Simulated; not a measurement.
What HF and r²SCAN cost for CH8AlNSi

CH8AlNSi (SMILES [AlH2][NH]C[SiH3]) has 12 atoms, and is taken here as neutral and with spin multiplicity 1. A run at the r²SCAN-D4/def2-SVP level (104 basis functions) finished in 1.7 s, on 2 threads of an Intel Xeon at 2.7 GHz. Every run below took under ten seconds.

Neighbour distances include: Si–C 1.90 Å, Al–N 1.78 Å, C–N 1.47 Å, Si–H 1.46 to 1.48 Å. Single points, computed with an electronic-structure code. Hardware for each run: 2 threads of an Intel Xeon at 2.7 GHz.

Method     Basis                     Energy (hartree)  Wall time  Notes
r²SCAN-D4  def2-SVP (104 functions)  −629.21791        1.7 s      no search from other starts
HF         STO-3G (36 functions)     −620.42494        0.18 s

No ratio is drawn from the two times, since the runs differ in settings.

The r²SCAN-D4/def2-SVP run was launched with:
    dft run input.yaml --threads 2 --pin off --max-ram 4350MiB --events-out events.jsonl --progress --plain --runs-dir runs

Times are wall-clock times, each measured once on a host shared with other jobs, which makes it rough. The program was a development build of December 2026, and later builds may differ in speed. Unless noted, its times include a search for a lower state from other starts. Results belong to these settings; their convergence is not shown here.
